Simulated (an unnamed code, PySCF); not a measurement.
# Timings for C3H3ClN2: PBE, MP2 and more

C3H3ClN2 (SMILES Clc1cc[nH]n1) has 9 atoms, and is taken here as neutral and with spin multiplicity 1. A run at the MP2/def2-TZVPP level (239 basis functions) took 19 s in the unnamed code, on 2 threads of an Intel Xeon at 2.5 GHz (Skylake/Cascade Lake).

Neighbour distances include: C–Cl 1.72 Å, N–N 1.35 Å, C–N 1.34 to 1.36 Å, C–C 1.39 to 1.42 Å. Single points, run with the unnamed code. Each run used 2 threads of an Intel Xeon at 2.5 GHz (Skylake/Cascade Lake).

| Method | Basis | Energy (hartree) | Correlation energy (hartree) | HOMO–LUMO gap (eV) | Dipole (D) | Wall time | Notes |
| --- | --- | --- | --- | --- | --- | --- | --- |
| PBE0 | def2-TZVPD (258 functions) | −685.49222 | – | 7.15 | 3.73 | 20 s | also forces |
| MP2 | def2-TZVPP (239 functions) | −684.87260 | −1.06953 | – | – | 19 s | 10 frozen orbitals |
| CCSD(T) | def2-SVP (103 functions) | −684.30957 | −0.92035 | – | – | 20 s | 10 frozen orbitals |

No ratio to PBE0/def2-TZVPD is drawn for MP2/def2-TZVPP or CCSD(T)/def2-SVP, since the runs differ in settings.

Another geometry was used too. Neighbour distances include: C–Cl 1.70 Å, N–N 1.33 Å, C–N 1.32 to 1.35 Å, C–C 1.37 to 1.41 Å. NMR calculations, run with PySCF 2.14.0 (with in-house routines). Settings: density fitting. Each run used 1 thread of an Intel Xeon Platinum 8259CL (Cascade Lake).

| Method | Basis | Mean C shielding (ppm) | Mean H shielding (ppm) | HOMO–LUMO gap (eV) | Notes |
| --- | --- | --- | --- | --- | --- |
| PBE | pcSseg-1 (124 functions) | 54.1 | 24.15 | 5.31 | also fields on a grid |
| WP04 | aug-pcSseg-1 (190 functions) | 39.4 | 24.34 | 6.27 |  |

Neighbour distances include: C–Cl 1.70 Å, N–N 1.33 Å, C–N 1.32 to 1.35 Å, C–C 1.37 to 1.41 Å. Single point, computed with the unnamed code. Settings: def2-SVP (103 functions); no search from other starts. r²SCAN-D4 took 3.6 s on 2 threads of an Intel Xeon at 2.5 GHz (Skylake/Cascade Lake). Result: energy −685.33753 hartree, HOMO–LUMO gap 5.68 eV.

The MP2/def2-TZVPP run was launched with `dft run input.yaml --threads 2 --pin off --max-ram 5220MiB --events-out events.jsonl --progress --plain --runs-dir runs`.

Each time is the wall time of a single run on a shared host, where other jobs can slow it. The times of the unnamed code are those of a development build of December 2026. Unless noted, its times include a search for a lower state from other starts. The results hold for the settings shown, and need not be converged.
